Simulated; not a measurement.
# How long does r²SCAN take for AlGe2H5?

AlGe2H5 has 8 atoms, and is taken here as neutral and with spin multiplicity 3, which need not be its ground state. A run at the r²SCAN-D4/def2-SVP level (107 basis functions) took 1.9 s, on 2 threads of an Intel Xeon 6975P-C (Granite Rapids). Every run below took under ten seconds.

Neighbour distances: Al–Ge 2.42 to 2.45 Å, Ge–H 1.52 to 1.53 Å, Al–H 1.57 to 1.80 Å. Single points, computed with an electronic-structure code. Settings: unrestricted. Each one ran with 2 threads of an Intel Xeon 6975P-C (Granite Rapids).

| Method | Basis | Energy (hartree) | Wall time | Notes |
| --- | --- | --- | --- | --- |
| r²SCAN-D4 | def2-SVP (107 functions) | −4398.72570 | 1.9 s | no search from other starts |
| HF | STO-3G (50 functions) | −4345.33225 | 0.34 s |  |

No ratio is drawn from the two times, since the runs differ in settings.

The r²SCAN-D4/def2-SVP run was launched with `dft run input.yaml --threads 2 --pin off --max-ram 4350MiB --events-out events.jsonl --progress --plain --runs-dir runs`.

Times are wall-clock times, each measured once on a shared host, where other jobs can slow it. The times of the program are those of a development build of December 2026. Unless noted, its times include a search for a lower state from other starts. Results belong to these settings; their convergence is not shown here.
